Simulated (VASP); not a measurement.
# TaAl5B: results and run times by method

The system is a crystal of composition TaAl5B. A run at the r²SCAN level (7 atoms, 10×10×4 k mesh) finished in 4.8 min in VASP, with 1 MPI rank on an Intel Xeon. Every run below took under five minutes.

Cell: 7 atoms, space group P4/mmm, edges of 3.197, 3.197 and 10.729 Å, angles of 90°, 15.66 Å³ per atom. Single points with forces and stress, computed with VASP 6.6.1. Settings: a 10×10×4 k mesh; no spin polarisation.

| Method | Basis | Gap (eV) | Pressure (GPa) | Largest force (eV/Å) | Wall time | Hardware | Notes |
| --- | --- | --- | --- | --- | --- | --- | --- |
| PBE | PAW (Al, B, Ta_pv), 500 eV | none | 0.0 | 0.001 | 83 s | 1 MPI rank, AMD EPYC (Zen 5) |  |
| r²SCAN | PAW (Al, B, Ta_pv), 550 eV | none | −3.2 | 0.023 | 4.8 min | 1 MPI rank, Intel Xeon | also fields on a grid |

No cost ratio is given, since the runs differ in hardware and settings. The time of r²SCAN includes a first step with PBE, which took 69 s.

Each step of the r²SCAN run was launched with `mpirun -np 1 vasp_std > vasp.out`.

Times are wall-clock times, each measured once on a host shared with other jobs, which makes it rough. Results belong to these settings; their convergence is not shown here.
